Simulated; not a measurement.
# The cost of calculations on AlAs5

The system is a crystal of composition AlAs5. A run at the r²SCAN level (6 atoms, 12×12×4 k mesh) needed 84 s, on 1 thread of an AMD EPYC 7R43 (Zen 3).

Cell: 6 atoms, space group P3m1, edges of 3.861, 3.861 and 11.189 Å, angles of 90°, 90° and 120°, 24.08 Å³ per atom. Single points with forces and stress, run with an electronic-structure code. Settings: a 12×12×4 k mesh; no spin polarisation. Hardware for each run: 1 thread of an AMD EPYC 7R43 (Zen 3).
- PBE (plane waves to 420 eV with PAW; also bands on a path, DOS, Bader charges, populations and fields on a grid): 4.6 min; no gap, pressure 0.0 GPa, largest force 0.003 eV/Å
- r²SCAN (plane waves to 500 eV with PAW): 84 s; no gap, pressure −1.6 GPa, largest force 0.324 eV/Å

No ratio is drawn from the two times, since the runs differ in settings.

The r²SCAN run was launched with `dft run input.yaml --threads 1 --pin off --max-ram 2560MiB --backend cpu --events-out ev --progress --plain --runs-dir out`.

Times are wall-clock times, each measured once on a shared host, where other jobs can slow it. The program was a development build of December 2026, and later builds may differ in speed. Results belong to these settings; their convergence is not shown here.
